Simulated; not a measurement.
# What PBE and PBE0 cost for C28H16S7

C28H16S7 has 51 atoms, and is taken here with a charge of −1 and with spin multiplicity 2. A run at the PBE0-D4/def2-SVP level (598 basis functions) needed 23 s, on one NVIDIA H100 GPU and 2 threads of an AMD EPYC 7R13 (Zen 3). Every run below took under a minute.

Neighbour distances: C–S 1.72 to 1.75 Å, C–C 1.38 to 1.44 Å, C–H 1.09 Å. Single points, run with an electronic-structure code. Settings: def2-SVP (598 functions); unrestricted; no search from other starts; density fitting. Each run used one NVIDIA H100 GPU and 2 threads of an AMD EPYC 7R13 (Zen 3).

| Method | Energy (hartree) | Wall time | Notes |
| --- | --- | --- | --- |
| PBE-D4 | −3859.94480 | 13 s | started from an earlier run |
| PBE0-D4 | −3860.22090 | 23 s |  |

No ratio is drawn from the two times, since the runs differ in settings.

The PBE0-D4 run was launched with `dft run in.yaml --threads 2 --pin off --events-out ev --progress --plain --max-ram 32768MiB --backend cuda --devices 0, --max-vram 18GiB`.

Times are wall-clock times, each measured once on a shared host, where other jobs can slow it. Other jobs may have used the GPU too. The times of the program are those of a development build of December 2026. Results belong to these settings; their convergence is not shown here.
